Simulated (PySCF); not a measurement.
# The cost of calculations on C4H4BBr

C4H4BBr (SMILES C=CC#CBBr) has 10 atoms, and is taken here as neutral and with spin multiplicity 1. An NMR calculation at the B3LYP/pcSseg-2 level (299 basis functions) needed 69 s in PySCF, on 1 thread of an Arm Neoverse V1.

Neighbour distances include: B–Br 1.91 Å, C–C 1.23 to 1.42 Å, B–C 1.50 Å, C–H 1.09 to 1.10 Å. NMR calculations, computed with PySCF 2.14.0 (with in-house routines). Settings: pcSseg-2 (299 functions); density fitting. Each one ran with 1 thread of an Arm Neoverse V1.

| Method | Mean C shielding (ppm) | Mean H shielding (ppm) | HOMO–LUMO gap (eV) | Wall time |
| --- | --- | --- | --- | --- |
| OPBE | 55.8 | 24.62 | 3.25 | 69 s |
| PBE | 46.4 | 24.62 | 3.18 | 78 s |
| B3LYP | 47.6 | 24.95 | 4.59 | 69 s |
| PBE0 | 51.7 | 24.71 | 4.96 | 46 s |
| WP04 | 44.0 | 25.50 | 4.15 | 47 s |

At the same numerical settings on the same kind of machine, B3LYP took about 0.88 times as long as PBE. A ratio under one can come from fewer iterations or a quieter host. No ratio to PBE is drawn for PBE0 or WP04, because of possibly different loads on the hosts.

Times are wall-clock times, each measured once on a host shared with other jobs, which makes it rough. The results hold for the settings shown, and need not be converged.
